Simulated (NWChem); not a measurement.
# Timings for CH5BBr: HF and B3LYP

CH5BBr (SMILES C[BH2-]Br) has 8 atoms, and is taken here with a charge of −1 and with spin multiplicity 1. A run at the B3LYP/6-31G* level took 23 s in NWChem, on 1 thread of an Intel Xeon 6975P-C (Granite Rapids). Every run below took under a minute.

Neighbour distances: B–Br 2.05 Å, B–C 1.63 Å, C–H 1.09 to 1.10 Å, B–H 1.21 Å. Single points with forces, run with NWChem 7.3.0. Each one ran with 1 thread of an Intel Xeon 6975P-C (Granite Rapids).
- HF (3-21G, 50 functions): 2.8 s; energy −2625.19807 hartree, HOMO–LUMO gap 16.30 eV
- B3LYP (6-31G*; Cartesian functions): 23 s; energy −2639.93453 hartree

No ratio is drawn from the two times, since the runs differ in settings.

The B3LYP/6-31G* run was launched with `python run.py`.

Times are wall-clock times, each measured once on a host shared with other jobs, which makes it rough. The results hold for the settings shown, and need not be converged.
